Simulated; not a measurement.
# Timings for Si2H3OBrCl: HF and r²SCAN

Si2H3OBrCl has 8 atoms, and is taken here with a charge of +1 and with spin multiplicity 1. A run at the r²SCAN-D4/def2-SVP level (115 basis functions) needed 2.8 s, on 2 threads of an Intel Xeon Platinum 8259CL (Cascade Lake). Every run below took under ten seconds.

Neighbour distances include: Si–Br 2.30 Å, Si–Cl 1.93 Å, Si–O 1.55 Å, Si–H 1.44 to 1.48 Å. No bond of normal length joins SiHBr and SiH2OCl, which come within 2.29 Å. Single points, computed with an electronic-structure code. Hardware for each run: 2 threads of an Intel Xeon Platinum 8259CL (Cascade Lake).

| Method | Basis | Energy (hartree) | HOMO–LUMO gap (eV) | Wall time | Notes |
| --- | --- | --- | --- | --- | --- |
| r²SCAN-D4 | def2-SVP (115 functions) | −3689.29749 | 1.00 | 2.8 s | no search from other starts |
| HF | STO-3G (53 functions) | −3645.85568 | – | 0.59 s |  |

No cost ratio is given, since the runs differ in settings.

The r²SCAN-D4/def2-SVP run was launched with `dft run input.yaml --threads 2 --pin off --max-ram 4350MiB --events-out events.jsonl --progress --plain --runs-dir runs`.

Times are wall-clock times, each measured once on a shared host, where other jobs can slow it. The program was a development build of December 2026, and later builds may differ in speed. Unless noted, its times include a search for a lower state from other starts. Results belong to these settings; their convergence is not shown here.
